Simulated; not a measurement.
# How long does r²SCAN take for BeSn22O48?

The system is a supercell of composition BeSn22O48 with a charge of −4 per cell. A run at the r²SCAN level (71 atoms, 1×1×1 k mesh) took 5.5 s, on one NVIDIA H100 GPU and 4 threads of an AMD EPYC 7R13 (Zen 3). Every run below took under ten seconds.

Cell: 71 atoms, edges of 9.655, 9.655 and 9.714 Å, angles of 90°, 12.75 Å³ per atom. Single points with forces, run with an electronic-structure code. Settings: no spin polarisation. Hardware for each run: one NVIDIA H100 GPU and 4 threads of an AMD EPYC 7R13 (Zen 3).
- PBE (plane waves to 420 eV with PAW (an earlier set); 1×1×1 shifted mesh): 1.9 s; gap 0.02 eV, largest force 0.125 eV/Å
- r²SCAN (plane waves to 500 eV with PAW (an earlier set); 1×1×1 mesh): 5.5 s; gap 0.02 eV, largest force 0.493 eV/Å

No cost ratio is given, since the runs differ in settings.

Each time is the wall time of a single run on a host shared with other jobs, which makes it rough. Other jobs may have used the GPU too. The program was a development build of December 2026, and later builds may differ in speed. Gaps lie between the cell's highest filled and lowest empty level on the k mesh. The results hold for the settings shown, and need not be converged.
